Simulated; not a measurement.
# What PBE and CCSD(T) cost for AlH3TeO

AlH3TeO has 6 atoms, and is taken here as neutral and with spin multiplicity 1. A run at the CCSD(T)/def2-TZVPP level (165 basis functions) needed 50 s, on 2 threads of an Arm Neoverse V2.

Neighbour distances include: Al–Te 2.72 Å, Te–O 2.02 Å, Te–H 1.66 Å, Al–H 1.63 Å. Single points, run with an electronic-structure code. Settings: def2-TZVPP (165 functions); core potential. Hardware for each run: 2 threads of an Arm Neoverse V2.
- PBE-D4: 1.6 s; energy −587.25276 hartree
- r²SCAN-D4: 3.7 s; energy −587.50435 hartree
- B3LYP-D4: 2.3 s; energy −587.58941 hartree
- PBE0-D4: 2.4 s; energy −587.28171 hartree, HOMO–LUMO gap 3.57 eV
- ωB97M-V: 8.0 s; energy −587.38442 hartree
- CCSD(T) (10 frozen orbitals): 50 s; energy −586.31421 hartree, correlation energy −0.82222 hartree

On like hardware and at like settings, r²SCAN-D4 took about 2.2 times as long as PBE-D4, ωB97M-V about 4.9 times and CCSD(T) about 30 times.

The CCSD(T) run was launched with `dft run in.yaml --threads 2 --pin off --events-out ev --progress --plain --max-ram 4352MiB`.

Times are wall-clock times, each measured once on a host shared with other jobs, which makes it rough. The program was a development build of December 2026, and later builds may differ in speed. Unless noted, its times include a search for a lower state from other starts. The results hold for the settings shown, and need not be converged.
